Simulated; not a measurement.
# C4H10Si at 12 levels of theory: results, times and hardware

C4H10Si (SMILES CC(C)=C[SiH3]) has 15 atoms, and is taken here as neutral and with spin multiplicity 1. A run at the CCSD(T)/def2-TZVPP level (306 basis functions) took 12 min, on 4 threads of an Arm Neoverse V2.

Neighbour distances: Si–C 1.86 Å, C–C 1.34 to 1.50 Å, Si–H 1.49 Å, C–H 1.09 to 1.10 Å. Single points, computed with an electronic-structure code. Each one ran with 4 threads of an Arm Neoverse V2.

| Method | Basis | Energy (hartree) | Correlation energy (hartree) | HOMO–LUMO gap (eV) | Dipole (D) | Wall time | Notes |
| --- | --- | --- | --- | --- | --- | --- | --- |
| LDA | def2-TZVPP (306 functions) | −445.30158 | – | 4.81 | – | 1.9 s |  |
| BLYP-D4 | def2-TZVPP (306 functions) | −447.90948 | – | 4.87 | – | 2.5 s |  |
| B97M-V | def2-TZVPP (306 functions) | −447.91708 | – | 5.32 | – | 10 s |  |
| r²SCAN-D4 | def2-TZVPP (306 functions) | −447.85722 | – | 5.28 | 1.74 | 5.5 s | also forces |
| HF | aug-pcseg-2 (464 functions) | −446.26941 | – | – | – | 4.8 s |  |
| CAM-B3LYP-D4 | def2-TZVPP (306 functions) | −447.90370 | – | 9.31 | – | 4.5 s |  |
| HSE06-D4 | def2-TZVPP (306 functions) | −447.65227 | – | 6.13 | – | 4.0 s |  |
| PBE0-D4 | def2-TZVPP (306 functions) | −447.66994 | – | 6.91 | – | 4.1 s |  |
| PBE-QIDH | def2-TZVPP (306 functions) | −447.55366 | – | – | – | 7.5 s | 9 frozen orbitals |
| MP2 | def2-QZVPP (598 functions) | −447.15438 | −0.85943 | – | – | 45 s | 9 frozen orbitals |
| RPA@PBE | def2-TZVPP (306 functions) | −447.62761 | −1.40456 | – | – | 6.0 s | 9 frozen orbitals |
| CCSD(T) | def2-TZVPP (306 functions) | −447.18327 | −0.90465 | – | – | 12 min | 9 frozen orbitals |

With matching settings and hardware, PBE-QIDH/def2-TZVPP took about 3.9 times as long as LDA/def2-TZVPP, RPA@PBE/def2-TZVPP about 3.1 times and CCSD(T)/def2-TZVPP about 380 times. No ratio to LDA/def2-TZVPP is drawn for r²SCAN-D4/def2-TZVPP or MP2/def2-QZVPP, since the runs differ in settings.

The CCSD(T)/def2-TZVPP run was launched with `dft run in.yaml --threads 4 --pin off --events-out ev --progress --plain --max-ram 10444MiB`.

Times are wall-clock times, each measured once on a shared host, where other jobs can slow it. The program was a development build of December 2026, and later builds may differ in speed. Unless noted, its times include a search for a lower state from other starts. Results belong to these settings; their convergence is not shown here.
